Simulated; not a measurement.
# What PBE and r²SCAN cost for Mg4Se3O

The system is a crystal of composition Mg4Se3O. A run at the r²SCAN level (8 atoms, 6×6×6 k mesh) finished in 26 s, on 2 threads of an Arm Neoverse V1. Every run below took under a minute.

Cell: 8 atoms, space group P-43m, edges of 5.577 Å, angles of 90°, 21.69 Å³ per atom. Single points with forces, stress and bands on a path, computed with an electronic-structure code. Settings: a 6×6×6 k mesh; no spin polarisation. Each run used 2 threads of an Arm Neoverse V1.
- PBE (plane waves to 420 eV with PAW): 11 s; gap 1.07 eV, pressure 1.4 GPa, largest force 0.012 eV/Å
- r²SCAN (plane waves to 500 eV with PAW): 26 s; gap 1.59 eV, pressure 0.0 GPa, largest force 0.001 eV/Å

No ratio is drawn from the two times, since the runs differ in settings.

The r²SCAN run was launched with `dft run input.yaml --threads 2 --pin off --max-ram 3686MiB --backend cpu --events-out ev --progress --plain --runs-dir out`.

Each time is the wall time of a single run on a shared host, where other jobs can slow it. The times of the program are those of a development build of December 2026. Gaps are read on the k mesh, which can miss the band edges. The results hold for the settings shown, and need not be converged.
